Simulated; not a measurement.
# Timings for CH3BNaSe: HF and r²SCAN

CH3BNaSe has 7 atoms, and is taken here with a charge of −1 and with spin multiplicity 1. A run at the r²SCAN-D4/def2-SVPD level (123 basis functions) took 3.9 s, on 2 threads of an Arm Neoverse V1.

Neighbour distances include: Na–Se 2.53 Å, C–Se 2.01 Å, Na–C 2.56 Å, Na–B 2.40 Å. Single points, run with an electronic-structure code. Hardware for each run: 2 threads of an Arm Neoverse V1.

| Method | Basis | Energy (hartree) | Wall time | Notes |
| --- | --- | --- | --- | --- |
| r²SCAN-D4 | def2-SVPD (123 functions) | −2628.17365 | 3.9 s | no search from other starts |
| HF | STO-3G (40 functions) | −2596.77933 | 0.18 s |  |

No ratio is drawn from the two times, since the runs differ in settings.

The r²SCAN-D4/def2-SVPD run was launched with `dft run input.yaml --threads 2 --pin off --max-ram 4350MiB --events-out events.jsonl --progress --plain --runs-dir runs`.

Each time is the wall time of a single run on a host shared with other jobs, which makes it rough. The times of the program are those of a development build of December 2026. Unless noted, its times include a search for a lower state from other starts. Results belong to these settings; their convergence is not shown here.
